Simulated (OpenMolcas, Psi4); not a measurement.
# Si2H6O2: results and run times by method

Si2H6O2 (SMILES O[SiH2][SiH2]O) has 10 atoms, and is taken here as neutral and with spin multiplicity 3, which need not be its ground state. A run at the CCSD(T)/6-31G* level (76 basis functions) took 56 s in Psi4, on 1 thread of an AMD EPYC 9R45 (Zen 5).

Neighbour distances: Si–Si 2.36 Å, Si–O 1.66 Å, Si–H 1.49 Å, O–H 0.96 Å. Single points, run with Psi4 1.11. Settings: 6-31G* (76 functions); unrestricted.

| Method | Energy (hartree) | Correlation energy (hartree) | Wall time | Hardware | Notes |
| --- | --- | --- | --- | --- | --- |
| PBE | −732.41795 | – | 26 s | 1 thread, AMD EPYC 9R45 (Zen 5) |  |
| r²SCAN | −732.75126 | – | 47 s | 1 thread, Intel Xeon 6975P-C (Granite Rapids) | also forces |
| HF | −730.90085 | – | 2.3 s | 1 thread, Intel Xeon 6975P-C (Granite Rapids) |  |
| B3LYP | −732.91684 | – | 19 s | 1 thread, Intel Xeon 6975P-C (Granite Rapids) |  |
| HSE06 | −732.51310 | – | 56 s | 1 thread, Intel Xeon Platinum 8488C (Sapphire Rapids) |  |
| ωB97M-V | −732.76402 | – | 3.5 min | 1 thread, Intel Xeon 6975P-C (Granite Rapids) |  |
| DSD-PBEP86 | −731.96791 | – | 24 s | 1 thread, Intel Xeon Platinum 8488C (Sapphire Rapids) | 12 frozen orbitals; density fitting for correlation |
| MP2 | −731.42374 | −0.52289 | 4.2 s | 1 thread, Intel Xeon 6975P-C (Granite Rapids) | 12 frozen orbitals |
| MP3 | −731.44614 | −0.54528 | 6.6 s | 1 thread, Intel Xeon 6975P-C (Granite Rapids) | 12 frozen orbitals |
| CCSD | −731.46434 | −0.56349 | 24 s | 1 thread, Intel Xeon 6975P-C (Granite Rapids) | 12 frozen orbitals |
| CCSD(T) | −731.47862 | −0.57777 | 56 s | 1 thread, AMD EPYC 9R45 (Zen 5) | 12 frozen orbitals |

At the same numerical settings on the same kind of machine, MP3 took about 1.6 times as long as MP2, and CCSD about 5.8 times. No ratio to MP2 is drawn for CCSD(T), since the runs differ in hardware. MP2 gives 91 % of the correlation energy of CCSD(T).

The geometry is the same as above. Single points, run with OpenMolcas 26.06. Settings: 6-31G* (76 functions). Each one ran with 1 thread of an Intel Xeon 6975P-C (Granite Rapids).

| Method | Energy (hartree) | Notes |
| --- | --- | --- |
| PBE | −732.41795 | unrestricted |
| r²SCAN | −732.75128 | unrestricted |
| HF | −730.90085 | unrestricted |
| B3LYP | −732.91684 | unrestricted |
| CCSD(T) | −731.47861 | 12 frozen orbitals; restricted open-shell |

The CCSD(T) (Psi4) run was launched with `psi4 --qcschema h6o2si2.json -n 1 --memory 1600MB`.

Times are wall-clock times, each measured once on a shared host, where other jobs can slow it. Results belong to these settings; their convergence is not shown here.
